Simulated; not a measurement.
# The cost of calculations on CH8ClSi3

CH8ClSi3 (SMILES [SiH3][SiH+]C[SiH2]Cl) has 13 atoms, and is taken here with a charge of +1 and with spin multiplicity 1. A run at the r²SCAN-D4/def2-SVP level (126 basis functions) needed 1.5 s, on 2 threads of an Intel Xeon 6975P-C (Granite Rapids). Every run below took under ten seconds.

Neighbour distances include: Si–Cl 1.98 Å, Si–Si 2.37 Å, Si–C 1.87 to 1.97 Å, Si–H 1.46 to 1.47 Å. Single points, run with an electronic-structure code. Each run used 2 threads of an Intel Xeon 6975P-C (Granite Rapids).

| Method | Basis | Energy (hartree) | HOMO–LUMO gap (eV) | Wall time | Notes |
| --- | --- | --- | --- | --- | --- |
| r²SCAN-D4 | def2-SVP (126 functions) | −1370.75374 | 2.68 | 1.5 s | no search from other starts |
| HF | STO-3G (49 functions) | −1353.34241 | – | 0.18 s |  |

No ratio is drawn from the two times, since the runs differ in settings.

The r²SCAN-D4/def2-SVP run was launched with `dft run input.yaml --threads 2 --pin off --max-ram 4350MiB --events-out events.jsonl --progress --plain --runs-dir runs`.

Times are wall-clock times, each measured once on a shared host, where other jobs can slow it. The times of the program are those of a development build of December 2026. Unless noted, its times include a search for a lower state from other starts. Results belong to these settings; their convergence is not shown here.
